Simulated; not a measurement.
# What r²SCAN and CCSD(T) cost for MgGeNH2Br

MgGeNH2Br (SMILES [Br][Mg-]1[NH+]=[GeH]1) has 6 atoms, and is taken here as neutral and with spin multiplicity 1. A run at the CCSD(T)/def2-SVP level (106 basis functions) needed 12 s, on 2 threads of an Arm Neoverse V2. Every run below took under a minute.

Neighbour distances include: Mg–Br 2.35 Å, Mg–Ge 3.07 Å, Ge–N 1.82 Å, Mg–N 1.92 Å. Single points, computed with an electronic-structure code. Hardware for each run: 2 threads of an Arm Neoverse V2.

| Method | Basis | Energy (hartree) | Correlation energy (hartree) | Wall time | Notes |
| --- | --- | --- | --- | --- | --- |
| MP2 | def2-TZVPP (187 functions) | −4904.04560 | −0.91677 | 4.2 s | 20 frozen orbitals |
| CCSD(T) | def2-SVP (106 functions) | −4903.09320 | −0.68225 | 12 s | 20 frozen orbitals |

No ratio is drawn from the two times, since the runs differ in settings.

Another geometry was used too. Neighbour distances include: Mg–Br 2.33 Å, Mg–Ge 3.06 Å, Ge–N 1.78 Å, Mg–N 1.90 Å. Single point, run with an electronic-structure code. Settings: def2-SVP (106 functions); no search from other starts. r²SCAN-D4 took 2.0 s on 2 threads of an Arm Neoverse V2. Result: energy −4906.51176 hartree.

The CCSD(T)/def2-SVP run was launched with `dft run input.yaml --threads 2 --pin off --max-ram 4350MiB --events-out events.jsonl --progress --plain --runs-dir runs`.

Times are wall-clock times, each measured once on a host shared with other jobs, which makes it rough. The times of the program are those of a development build of December 2026. Unless noted, its times include a search for a lower state from other starts. The results hold for the settings shown, and need not be converged.
